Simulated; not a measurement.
The cost of calculations on C10H2F12MoO6

C10H2F12MoO6 has 31 atoms, and is taken here with a charge of +1 and with spin multiplicity 2. A run at the PBE0-D4/def2-TZVP level (920 basis functions) needed 19 s, on one NVIDIA H100 GPU and 2 threads of an AMD EPYC 7R13 (Zen 3). Every run below took under a minute.

Neighbour distances include: Mo–O 1.68 to 2.25 Å, C–F 1.33 to 1.34 Å, C–O 1.25 to 1.28 Å, C–C 1.39 to 1.54 Å. Single points, computed with an electronic-structure code. Settings: def2-TZVP (920 functions); unrestricted; no search from other starts; density fitting; core potential. Each one ran with one NVIDIA H100 GPU and 2 threads of an AMD EPYC 7R13 (Zen 3).

Method   Energy (hartree)  Wall time  Notes
BLYP-D4  −2100.50495       15 s       started from an earlier run
PBE-D4   −2098.74562       18 s       started from an earlier run
PBE0-D4  −2098.61166       19 s

No ratio to PBE-D4 is drawn for PBE0-D4, since the runs differ in settings.

The starting geometry is the same as above. Geometry optimisation, run with an electronic-structure code. Settings: def2-SVP (433 functions); unrestricted; no search from other starts; density fitting; core potential. r²SCAN-D4 took 57 s on one NVIDIA H100 GPU and 2 threads of an AMD EPYC 7R13 (Zen 3). Result: energy −2097.39634 hartree.

The PBE0-D4/def2-TZVP run was launched with:
    dft run in.yaml --threads 2 --pin off --events-out ev --progress --plain --max-ram 32768MiB --backend cuda --devices 0, --max-vram 18GiB

Times are wall-clock times, each measured once on a host shared with other jobs, which makes it rough. Other jobs may have used the GPU too. The times of the program are those of a development build of December 2026. The results hold for the settings shown, and need not be converged.
